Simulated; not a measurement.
# What HF and r²SCAN cost for C3H8GaNSi

C3H8GaNSi has 14 atoms, and is taken here as neutral and with spin multiplicity 1. A run at the r²SCAN-D4/def2-SVP level (146 basis functions) took 10 s, on 2 threads of an AMD EPYC (Zen 3). Every run below took under a minute.

Neighbour distances include: Ga–C 2.02 to 2.17 Å, Si–C 1.90 Å, C–N 1.17 Å, C–C 1.40 Å. Single points, run with an electronic-structure code. Each one ran with 2 threads of an AMD EPYC (Zen 3).
- r²SCAN-D4 (def2-SVP, 146 functions; no search from other starts): 10 s; energy −2387.59503 hartree, HOMO–LUMO gap 5.80 eV
- HF (STO-3G, 55 functions): 2.3 s; energy −2357.05906 hartree

No ratio is drawn from the two times, since the runs differ in settings.

The r²SCAN-D4/def2-SVP run was launched with `dft run input.yaml --threads 2 --pin off --max-ram 5220MiB --events-out events.jsonl --progress --plain --runs-dir runs`.

Times are wall-clock times, each measured once on a host shared with other jobs, which makes it rough. The times of the program are those of a development build of December 2026. Unless noted, its times include a search for a lower state from other starts. The results hold for the settings shown, and need not be converged.
